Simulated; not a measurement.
# How long does r²SCAN take for C2H10Ge2O?

C2H10Ge2O (SMILES [CH3][GeH2][CH2][O][GeH3]) has 15 atoms, and is taken here as neutral and with spin multiplicity 1. A run at the r²SCAN-D4/def2-SVP level (156 basis functions) took 2.4 s, on 4 threads of an Arm Neoverse V1.

Neighbour distances include: Ge–O 1.75 Å, Ge–C 1.96 to 1.99 Å, C–O 1.42 Å, Ge–H 1.49 to 1.51 Å. Single points, computed with an electronic-structure code. Each run used 4 threads of an Arm Neoverse V1.

| Method | Basis | Energy (hartree) | Wall time | Notes |
| --- | --- | --- | --- | --- |
| r²SCAN-D4 | def2-SVP (156 functions) | −4310.70554 | 2.4 s | no search from other starts |
| HF | STO-3G (61 functions) | −4258.03864 | 0.30 s |  |

No cost ratio is given, since the runs differ in settings.

The r²SCAN-D4/def2-SVP run was launched with `dft run input.yaml --threads 4 --pin off --max-ram 7830MiB --events-out events.jsonl --progress --plain --runs-dir runs`.

Each time is the wall time of a single run on a shared host, where other jobs can slow it. The times of the program are those of a development build of December 2026. Unless noted, its times include a search for a lower state from other starts. Results belong to these settings; their convergence is not shown here.
